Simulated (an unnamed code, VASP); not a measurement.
# The cost of calculations on Ca4Pb4Se8

The system is an interface cell of composition Ca4Pb4Se8. A run at the HSE06 level (16 atoms, 4×4×1 k mesh) needed 11 s in the unnamed code, on one NVIDIA H100 GPU and 2 threads of an AMD EPYC 7R13 (Zen 3).

Cell: 16 atoms, edges of 4.397, 4.397 and 24.133 Å, angles of 90°. Single points, computed with the unnamed code. Settings: no spin polarisation. Hardware for each run: one NVIDIA H100 GPU and 2 threads of an AMD EPYC 7R13 (Zen 3).

| Method | Basis | k mesh | Gap (eV) | Largest force (eV/Å) | Wall time | Notes |
| --- | --- | --- | --- | --- | --- | --- |
| r²SCAN | PAW (an earlier set), 500 eV | 6×6×1 | 1.31 | 0.034 | 2.4 s | also forces |
| HSE06 | PAW (an earlier set), 420 eV | 4×4×1 | 1.49 | – | 11 s |  |

No ratio is drawn from the two times, since the runs differ in settings.

Another structure of this composition: 16 atoms, edges of 4.213, 4.213 and 24.356 Å, angles of 90°. Single points with forces and stress, computed with VASP 6.6.1. Settings: a 6×6×1 k mesh; no spin polarisation.

| Method | Basis | Gap (eV) | Largest force (eV/Å) | Hardware | Notes |
| --- | --- | --- | --- | --- | --- |
| PBE | PAW (Ca_sv, Pb_d, Se), 400 eV | 0.73 | 0.013 | 1 MPI rank, AMD EPYC (Zen 5) |  |
| r²SCAN | PAW (Ca_sv, Pb_d, Se), 440 eV | 1.01 | 0.035 | 1 MPI rank, Intel Xeon | also fields on a grid |

Each step of the r²SCAN (VASP) run was launched with `mpirun -np 1 vasp_std > vasp.out`.

Times are wall-clock times, each measured once on a host shared with other jobs, which makes it rough. Other jobs may have used the GPU too. The times of the unnamed code are those of a development build of December 2026. Gaps lie between the cell's highest filled and lowest empty level on the k mesh. Results belong to these settings; their convergence is not shown here.
